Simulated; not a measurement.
# What HF and r²SCAN cost for CH3FSSn

CH3FSSn has 7 atoms, and is taken here as neutral and with spin multiplicity 1. A run at the r²SCAN-D4/def2-SVP level (87 basis functions) finished in 2.6 s, on 1 thread of an Intel Xeon Platinum 8259CL (Cascade Lake). Every run below took under ten seconds.

Neighbour distances include: Sn–F 2.07 Å, C–S 1.63 Å, Sn–H 2.04 Å, S–H 1.37 Å. No bond of normal length joins CH2S and SnHF, which come within 2.19 Å. Single points, computed with an electronic-structure code. Each one ran with 1 thread of an Intel Xeon Platinum 8259CL (Cascade Lake).

| Method | Basis | Energy (hartree) | Wall time | Notes |
| --- | --- | --- | --- | --- |
| r²SCAN-D4 | def2-SVP (87 functions) | −751.87200 | 2.6 s | no search from other starts; core potential |
| HF | STO-3G (49 functions) | −6493.39458 | 1.2 s |  |

No ratio is drawn from the two times, since the runs differ in settings.

The r²SCAN-D4/def2-SVP run was launched with `dft run input.yaml --threads 1 --pin off --max-ram 2610MiB --events-out events.jsonl --progress --plain --runs-dir runs`.

Each time is the wall time of a single run on a host shared with other jobs, which makes it rough. The program was a development build of December 2026, and later builds may differ in speed. Unless noted, its times include a search for a lower state from other starts. Results belong to these settings; their convergence is not shown here.
